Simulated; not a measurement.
# The cost of calculations on ZnBSi2H7

ZnBSi2H7 has 11 atoms, and is taken here as neutral and with spin multiplicity 1. A run at the r²SCAN-D4/def2-SVP level (116 basis functions) took 3.0 s, on 2 threads of an Arm Neoverse V1. Every run below took under ten seconds.

Neighbour distances: Zn–Si 2.39 Å, B–Si 1.90 Å, Si–H 1.46 to 1.50 Å, B–H 1.18 Å. No bond of normal length joins ZnBSiH3 and SiH4, which come within 2.97 Å. Single points, computed with an electronic-structure code. Hardware for each run: 2 threads of an Arm Neoverse V1.

| Method | Basis | Energy (hartree) | Wall time | Notes |
| --- | --- | --- | --- | --- |
| r²SCAN-D4 | def2-SVP (116 functions) | −2386.76568 | 3.0 s | no search from other starts |
| HF | STO-3G (48 functions) | −2356.79774 | 1.5 s |  |

No cost ratio is given, since the runs differ in settings.

The r²SCAN-D4/def2-SVP run was launched with `dft run input.yaml --threads 2 --pin off --max-ram 4350MiB --events-out events.jsonl --progress --plain --runs-dir runs`.

Times are wall-clock times, each measured once on a shared host, where other jobs can slow it. The program was a development build of December 2026, and later builds may differ in speed. Unless noted, its times include a search for a lower state from other starts. Results belong to these settings; their convergence is not shown here.
